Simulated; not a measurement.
How long does r²SCAN take for GeSbH2O?

GeSbH2O (SMILES [O]=[Ge][SbH2]) has 5 atoms, and is taken here as neutral and with spin multiplicity 2. A run at the r²SCAN-D4/def2-SVP level (82 basis functions) finished in 1.8 s, on 1 thread of an AMD EPYC 9R45 (Zen 5). Every run below took under ten seconds.

Neighbour distances: Ge–Sb 2.93 Å, Ge–O 1.59 Å, Sb–H 1.72 Å. Single points, run with an electronic-structure code. Settings: unrestricted. Each one ran with 1 thread of an AMD EPYC 9R45 (Zen 5).

Method     Basis                    Energy (hartree)  Wall time  Notes
r²SCAN-D4  def2-SVP (82 functions)  −2393.37088       1.8 s      no search from other starts; core potential
HF         STO-3G (52 functions)    −8378.08417       2.8 s

No cost ratio is given, since the runs differ in settings. ⟨S²⟩ of the unrestricted determinant reaches 0.95, against 0.75 for a pure spin state.

The r²SCAN-D4/def2-SVP run was launched with:
    dft run input.yaml --threads 1 --pin off --max-ram 2610MiB --events-out events.jsonl --progress --plain --runs-dir runs

Times are wall-clock times, each measured once on a shared host, where other jobs can slow it. The times of the program are those of a development build of December 2026. Unless noted, its times include a search for a lower state from other starts. The results hold for the settings shown, and need not be converged.
